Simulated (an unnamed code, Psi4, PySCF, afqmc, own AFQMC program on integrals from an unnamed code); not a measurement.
# What PBE cost for BOF

BOF has 3 atoms, and is taken here as neutral and with spin multiplicity 3, which need not be its ground state. A run at the AFQMC/CISD/def2-TZVP level (93 basis functions) finished in afqmc, building on an earlier run.

Neighbour distances: B–F 1.31 Å, B–O 1.37 Å. Single points, run with the unnamed code.

| Method | Basis | Energy (hartree) | Correlation energy (hartree) | Wall time | Hardware | Notes |
| --- | --- | --- | --- | --- | --- | --- |
| PBE | cc-pVDZ (42 functions) | −199.64305 | – | 1.8 s | 1 thread, Arm Neoverse V1 | unrestricted |
| r²SCAN | cc-pVDZ (42 functions) | −199.76887 | – | 2.3 s | 1 thread, Arm Neoverse V1 | unrestricted |
| HF | cc-pVDZ (42 functions) | −198.98021 | – | 0.49 s | 1 thread, Arm Neoverse V1 | unrestricted |
| B3LYP | cc-pVDZ (42 functions) | −199.85768 | – | 1.3 s | 1 thread, Arm Neoverse V1 | unrestricted |
| PBE0 | cc-pVDZ (42 functions) | −199.64850 | – | 1.5 s | 1 thread, Arm Neoverse V1 | unrestricted |
| ωB97M-V | cc-pVDZ (42 functions) | −199.80035 | – | 6.0 s | 1 thread, Arm Neoverse V1 | unrestricted |
| PBE-QIDH | cc-pVDZ (42 functions) | −199.57595 | – | 2.0 s | 1 thread, Arm Neoverse V1 | 3 frozen orbitals; unrestricted |
| MP2 | cc-pVDZ (42 functions) | −199.36059 | −0.38044 | 0.45 s | 1 thread, Arm Neoverse V1 | 3 frozen orbitals; unrestricted; density fitting |
| RPA@PBE | cc-pVDZ (42 functions) | −199.55267 | −0.61311 | 2.9 s | 1 thread, Arm Neoverse V1 | 3 frozen orbitals; unrestricted |
| BCCD | cc-pVDZ (42 functions) | −199.37745 | −0.39724 | 3.2 s | 1 thread, Arm Neoverse V1 | 3 frozen orbitals; unrestricted |
| CCSD(T) | cc-pVDZ (42 functions) | −199.38730 | −0.40709 | 3.0 s | 1 thread, Arm Neoverse V1 | 3 frozen orbitals; unrestricted |
| CCSD(T) | def2-TZVPP (93 functions) | −199.59095 | −0.52857 | 6.0 s | 1 × NVIDIA H100 + 2 threads, AMD EPYC 7R13 (Zen 3) | 3 frozen orbitals; unrestricted |
| CCSD(T) | def2-QZVPP (171 functions) | −199.64479 | −0.57329 | 94 s | 4 threads, Arm Neoverse V2 | 3 frozen orbitals; unrestricted |
| CCSDT(Q) | cc-pVDZ (42 functions) | −199.38911 | −0.40889 | 60 s | 1 thread, Arm Neoverse V1 | 3 frozen orbitals; unrestricted |
| full CI | STO-3G (15 functions) | −196.33141 | – | 1.1 s | 1 thread, Arm Neoverse V1 | 3 frozen orbitals; restricted open-shell |

No ratio to PBE/cc-pVDZ is drawn for the higher levels, because of different hardware or settings or searches for a lower state. CCSDT(Q)/cc-pVDZ lies 1.81 millihartree below CCSD(T)/cc-pVDZ.

Another geometry was used too. Neighbour distances: B–F 1.28 Å, B–O 1.21 Å. The geometry need not be a minimum. Single point, computed with afqmc (an in-house AFQMC program). Settings: def2-TZVP (93 functions); unrestricted; 16 correlated electrons; integrals made beforehand. AFQMC/CISD (phaseless, with the CISD trial state; statistical error 0.26 millihartree) result: energy −199.46144 hartree.

Neighbour distances: B–F 1.28 Å, B–O 1.21 Å. Single points, computed with Psi4 1.11. Settings: cc-pVTZ (90 functions); unrestricted.

| Method | Energy (hartree) | Correlation energy (hartree) | Dipole (D) | Notes |
| --- | --- | --- | --- | --- |
| PBE | −199.58675 | – | 0.20 |  |
| r²SCAN | −199.70445 | – | 0.40 | also forces |
| HF | −198.90013 | – | 0.73 | also forces |
| HSE06 | −199.60447 | – | 0.51 | also forces |
| DSD-PBEP86 | −199.50143 | – | – | 3 frozen orbitals; density fitting for correlation |
| MP2 | −199.41786 | −0.51773 | – | 3 frozen orbitals |
| MP3 | −199.42331 | −0.52318 | – | 3 frozen orbitals |
| CCSD | −199.42944 | −0.52932 | – | 3 frozen orbitals |

MP2 gives 98 % of the correlation energy of CCSD.

The geometry is the same as just above. Single points, computed with PySCF 2.14.0. Settings: unrestricted.

| Method | Basis | Energy (hartree) | Correlation energy (hartree) | Dipole (D) | Notes |
| --- | --- | --- | --- | --- | --- |
| PBE | cc-pVTZ (90 functions) | −199.58675 | – | 0.20 |  |
| r²SCAN | cc-pVTZ (90 functions) | −199.70445 | – | 0.40 |  |
| B3LYP | cc-pVTZ (90 functions) | −199.80061 | – | 0.46 |  |
| B2PLYP | cc-pVTZ (90 functions) | −199.67238 | – | – | 3 frozen orbitals |
| MP2 | STO-3G (15 functions) | −196.04734 | −0.09106 | – | 3 frozen orbitals |
| CCSD(T) | cc-pVTZ (90 functions) | −199.44839 | −0.54827 | – | 3 frozen orbitals |

The AFQMC/CISD/def2-TZVP run was launched with `afqmc ham --method phaseless --trial cisd --walkers 2200 --populations 20 --least-time 60 --time-step 0.005 --steps-per-block 50 --equilibration-blocks 28 --max-blocks 4000 --target-error 0.00024 --factor-cut 1e-05 --start spin_pure --seed 498 --release-times 0.24,0.51,0.99,1.5 --release-step 0.03 --release-every 4 --taylor-order 6`.

Each time is the wall time of a single run on a shared host, where other jobs can slow it. Other jobs may have used the GPU too. The times of the unnamed code are those of a development build of December 2026. Unless noted, its times include a search for a lower state from other starts. The results hold for the settings shown, and need not be converged.
